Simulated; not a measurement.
# Li2Br2: results and run times by method

Li2Br2 has 4 atoms, and is taken here as neutral and with spin multiplicity 3, which need not be its ground state. A run at the CCSD(T)/def2-TZVPP level (134 basis functions) took 59 s, on 2 threads of an Arm Neoverse V1, building on an earlier run.

Neighbour distances: Br–Br 2.89 Å, Li–Br 2.51 Å. Single points, computed with an electronic-structure code. Settings: unrestricted; no search from other starts; started from an earlier run. Each one ran with 2 threads of an Arm Neoverse V1.

| Method | Basis | Energy (hartree) | Correlation energy (hartree) | Wall time | Notes |
| --- | --- | --- | --- | --- | --- |
| LDA | def2-TZVP (124 functions) | −5156.01802 | – | 1.6 s |  |
| PBE-D4 | def2-TZVP (124 functions) | −5162.59406 | – | 3.5 s |  |
| B97M-V | def2-TZVP (124 functions) | −5162.53190 | – | 16 s |  |
| r²SCAN-D4 | def2-TZVP (124 functions) | −5163.36921 | – | 10 s |  |
| HF | def2-TZVP (124 functions) | −5159.78662 | – | 5.5 s |  |
| B3LYP-D4 | def2-TZVP (124 functions) | −5163.48468 | – | 6.0 s |  |
| BHLYP-D4 | def2-TZVP (124 functions) | −5163.38664 | – | 6.0 s |  |
| HSE06-D4 | def2-TZVP (124 functions) | −5162.78203 | – | 6.0 s |  |
| B2PLYP | def2-TZVP (124 functions) | −5162.62112 | – | 7.0 s | 18 frozen orbitals |
| MP2 | def2-TZVP (124 functions) | −5160.40949 | −0.62287 | 6.0 s | 18 frozen orbitals |
| RPA@PBE | def2-TZVP (124 functions) | −5160.75057 | −1.00141 | 4.8 s | 18 frozen orbitals |
| CCSD(T) | def2-TZVPP (134 functions) | −5160.45723 | −0.66971 | 59 s | 18 frozen orbitals |

No ratio to PBE-D4/def2-TZVP is drawn for the higher levels, because of different settings or a start from an earlier run. The T1 diagnostic reaches 0.049, so coupled cluster is less dependable here than usual.

The CCSD(T)/def2-TZVPP run was launched with `dft run in.yaml --threads 2 --pin off --events-out ev --progress --plain --max-ram 4352MiB`.

Each time is the wall time of a single run on a shared host, where other jobs can slow it. The times of the program are those of a development build of December 2026. The results hold for the settings shown, and need not be converged.
